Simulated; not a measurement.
# How long does CCSD(T) take for CH3BSSi?

CH3BSSi has 7 atoms, and is taken here as neutral and with spin multiplicity 1. A run at the CCSD(T)/def2-TZVPP level (188 basis functions) finished in 25 s, on 2 threads of an Intel Xeon Platinum 8488C (Sapphire Rapids). Every run below took under a minute.

Neighbour distances include: C–S 1.77 Å, B–S 1.83 Å, Si–C 1.79 Å, B–Si 2.10 Å. Single points, run with an electronic-structure code. Settings: def2-TZVPP (188 functions). Each one ran with 2 threads of an Intel Xeon Platinum 8488C (Sapphire Rapids).
- PBE-D4: 1.4 s; energy −752.03412 hartree
- r²SCAN-D4: 2.9 s; energy −752.34059 hartree
- B3LYP-D4: 2.2 s; energy −752.48209 hartree
- PBE0-D4: 2.4 s; energy −752.09691 hartree, HOMO–LUMO gap 3.87 eV
- ωB97M-V: 6.0 s; energy −752.36320 hartree
- CCSD(T) (12 frozen orbitals): 25 s; energy −751.35325 hartree, correlation energy −0.62730 hartree

On like hardware and at like settings, r²SCAN-D4 took about 2.0 times as long as PBE-D4, ωB97M-V about 4.1 times and CCSD(T) about 17 times.

The CCSD(T) run was launched with `dft run in.yaml --threads 2 --pin off --events-out ev --progress --plain --max-ram 4352MiB`.

Times are wall-clock times, each measured once on a host shared with other jobs, which makes it rough. The program was a development build of December 2026, and later builds may differ in speed. Unless noted, its times include a search for a lower state from other starts. Results belong to these settings; their convergence is not shown here.
